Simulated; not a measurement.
# The cost of calculations on C4H8F

C4H8F (SMILES CC[C+](C)F) has 13 atoms, and is taken here with a charge of +1 and with spin multiplicity 3, which need not be its ground state. A run at the PBE0/def2-TZVPD level (260 basis functions) took 35 s, on 2 threads of an Intel Xeon at 2.7 GHz. Every run below took under a minute.

Neighbour distances: C–F 1.29 Å, C–C 1.46 to 1.53 Å, C–H 1.10 to 1.13 Å. Single point, computed with an electronic-structure code. Settings: def2-TZVPD (260 functions); unrestricted. PBE0 took 35 s on 2 threads of an Intel Xeon at 2.7 GHz. Result: energy −256.40708 hartree.

Another geometry was used too. Neighbour distances: C–F 1.29 Å, C–C 1.44 to 1.57 Å, C–H 1.09 to 1.10 Å. Single point, run with an electronic-structure code. Settings: def2-SVP (110 functions); unrestricted; no search from other starts. r²SCAN-D4 took 4.8 s on 2 threads of an Intel Xeon at 2.7 GHz. Result: energy −256.26825 hartree.

The PBE0/def2-TZVPD run was launched with `dft run input.yaml --threads 2 --pin off --max-ram 4350MiB --events-out events.jsonl --progress --plain --runs-dir runs`.

Times are wall-clock times, each measured once on a host shared with other jobs, which makes it rough. The times of the program are those of a development build of December 2026. Unless noted, its times include a search for a lower state from other starts. The results hold for the settings shown, and need not be converged.
